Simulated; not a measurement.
Timings for CH5GaSi2: HF and r²SCAN

CH5GaSi2 has 9 atoms, and is taken here as neutral and with spin multiplicity 1. A run at the r²SCAN-D4/def2-SVP level (107 basis functions) needed 1.4 s, on 2 threads of an Intel Xeon Platinum 8488C (Sapphire Rapids). Every run below took under ten seconds.

Neighbour distances include: Ga–Si 2.52 to 2.60 Å, Ga–C 2.06 Å, Si–Si 2.33 Å, Ga–H 1.66 Å. Single points, run with an electronic-structure code. Hardware for each run: 2 threads of an Intel Xeon Platinum 8488C (Sapphire Rapids).

Method     Basis                     Energy (hartree)  HOMO–LUMO gap (eV)  Wall time  Notes
r²SCAN-D4  def2-SVP (107 functions)  −2544.30792       1.31                1.4 s      no search from other starts
HF         STO-3G (46 functions)     −2512.25344       –                   0.48 s

No cost ratio is given, since the runs differ in settings.

The r²SCAN-D4/def2-SVP run was launched with:
    dft run input.yaml --threads 2 --pin off --max-ram 4350MiB --events-out events.jsonl --progress --plain --runs-dir runs

Times are wall-clock times, each measured once on a shared host, where other jobs can slow it. The program was a development build of December 2026, and later builds may differ in speed. Unless noted, its times include a search for a lower state from other starts. Results belong to these settings; their convergence is not shown here.
